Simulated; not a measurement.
# The cost of calculations on InSi2NH8

InSi2NH8 (SMILES [SiH3][N]([SiH3])[InH2]) has 12 atoms, and is taken here as neutral and with spin multiplicity 3, which need not be its ground state. A run at the PBE0/def2-TZVPD level (251 basis functions) finished in 71 s, on 2 threads of an Arm Neoverse V1. Every run below took under five minutes.

Neighbour distances: In–N 2.08 Å, Si–N 1.75 Å, In–H 1.72 Å, Si–H 1.50 Å. Single point, run with an electronic-structure code. Settings: def2-TZVPD (251 functions); unrestricted; core potential. PBE0 took 71 s on 2 threads of an Arm Neoverse V1. Result: energy −828.26473 hartree.

Another geometry was used too. Neighbour distances: In–N 2.06 Å, Si–N 1.73 Å, In–H 1.72 Å, Si–H 1.47 to 1.48 Å. Single point, computed with an electronic-structure code. Settings: def2-SVP (116 functions); unrestricted; no search from other starts; core potential. r²SCAN-D4 took 9.3 s on 2 threads of an Arm Neoverse V1. Result: energy −828.28672 hartree.

The PBE0/def2-TZVPD run was launched with `dft run input.yaml --threads 2 --pin off --max-ram 5220MiB --events-out events.jsonl --progress --plain --runs-dir runs`.

Times are wall-clock times, each measured once on a host shared with other jobs, which makes it rough. The program was a development build of December 2026, and later builds may differ in speed. Unless noted, its times include a search for a lower state from other starts. The results hold for the settings shown, and need not be converged.
